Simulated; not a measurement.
# How long does CCSD(T) take for C3H6Ge?

C3H6Ge (SMILES C[C]1=[CH][GeH2]1) has 10 atoms, and is taken here as neutral and with spin multiplicity 1. A run at the CCSD(T)/def2-TZVPP level (225 basis functions) finished in 74 s, on 4 threads of an AMD EPYC 7B13 (Zen 3).

Neighbour distances: Ge–C 1.91 to 1.92 Å, C–C 1.32 to 1.48 Å, Ge–H 1.53 Å, C–H 1.08 to 1.09 Å. Single points, computed with an electronic-structure code. Hardware for each run: 4 threads of an AMD EPYC 7B13 (Zen 3).

| Method | Basis | Energy (hartree) | Correlation energy (hartree) | HOMO–LUMO gap (eV) | Dipole (D) | Wall time | Notes |
| --- | --- | --- | --- | --- | --- | --- | --- |
| PBE-D4 | def2-TZVPP (225 functions) | −2194.41612 | – | 4.89 | 0.90 | 1.6 s | also forces |
| r²SCAN-D4 | def2-TZVPP (225 functions) | −2194.80668 | – | 5.36 | 0.94 | 3.0 s | also forces |
| B3LYP-D4 | def2-TZVPP (225 functions) | −2194.95073 | – | 6.60 | 0.79 | 3.0 s | also forces |
| PBE0-D4 | def2-TZVPP (225 functions) | −2194.48484 | – | 7.02 | – | 2.0 s |  |
| ωB97X-V | def2-TZVPP (225 functions) | −2194.66142 | – | 11.34 | – | 4.6 s |  |
| B2PLYP | def2-TZVPP (225 functions) | −2194.40683 | – | – | – | 3.6 s | 12 frozen orbitals |
| MP2 | def2-QZVPP (440 functions) | −2193.50628 | −1.04439 | – | – | 16 s | 12 frozen orbitals |
| CCSD(T) | def2-TZVPP (225 functions) | −2193.22760 | −0.81290 | – | – | 74 s | 12 frozen orbitals |

With matching settings and hardware, r²SCAN-D4/def2-TZVPP took about 1.8 times as long as PBE-D4/def2-TZVPP, and B3LYP-D4/def2-TZVPP about 1.8 times. No ratio to PBE-D4/def2-TZVPP is drawn for the other higher levels, since the runs differ in settings.

The CCSD(T)/def2-TZVPP run was launched with `dft run in.yaml --threads 4 --pin off --events-out ev --progress --plain --max-ram 10444MiB`.

Times are wall-clock times, each measured once on a shared host, where other jobs can slow it. The times of the program are those of a development build of December 2026. Unless noted, its times include a search for a lower state from other starts. The results hold for the settings shown, and need not be converged.
